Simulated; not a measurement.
Timings for InICl2: PBE, PBE0 and more

InICl2 has 4 atoms, and is taken here with a charge of +1 and with spin multiplicity 2. A run at the PBE0-D4/def2-TZVP level (174 basis functions) needed 15 s, on 4 threads of an Arm Neoverse V2, building on an earlier run. Every run below took under a minute.

Neighbour distances: In–I 2.64 Å, In–Cl 2.33 Å. Single points, run with an electronic-structure code. Settings: def2-TZVP (174 functions); unrestricted; no search from other starts; core potential; started from an earlier run. Each run used 4 threads of an Arm Neoverse V2.

Method     Energy (hartree)  Wall time
PBE-D4     −1407.68647       8.0 s
r²SCAN-D4  −1408.18901       22 s
PBE0-D4    −1407.77059       15 s

No ratio to PBE-D4 is drawn for r²SCAN-D4 or PBE0-D4, because of a start from an earlier run.

The PBE0-D4 run was launched with:
    dft run in.yaml --threads 4 --pin off --events-out ev --progress --plain --max-ram 3916MiB

Each time is the wall time of a single run on a shared host, where other jobs can slow it. The program was a development build of December 2026, and later builds may differ in speed. The results hold for the settings shown, and need not be converged.
